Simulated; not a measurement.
# What HF and r²SCAN cost for C2H3F3Si

C2H3F3Si has 9 atoms, and is taken here as neutral and with spin multiplicity 1. A run at the r²SCAN-D4/def2-SVP level (103 basis functions) needed 1.6 s, on 2 threads of an Arm Neoverse V2. Every run below took under ten seconds.

Neighbour distances: Si–F 1.62 Å, C–F 1.35 Å, C–C 1.31 Å, C–H 1.07 to 1.08 Å. No bond of normal length joins C2H3F and SiF2, which come within 2.92 Å. Single points, run with an electronic-structure code. Each one ran with 2 threads of an Arm Neoverse V2.
- r²SCAN-D4 (def2-SVP, 103 functions; no search from other starts): 1.6 s; energy −666.49286 hartree, HOMO–LUMO gap 4.18 eV
- HF (STO-3G, 37 functions): 0.14 s; energy −656.22022 hartree

No ratio is drawn from the two times, since the runs differ in settings.

The r²SCAN-D4/def2-SVP run was launched with `dft run input.yaml --threads 2 --pin off --max-ram 5220MiB --events-out events.jsonl --progress --plain --runs-dir runs`.

Times are wall-clock times, each measured once on a host shared with other jobs, which makes it rough. The program was a development build of December 2026, and later builds may differ in speed. Unless noted, its times include a search for a lower state from other starts. The results hold for the settings shown, and need not be converged.
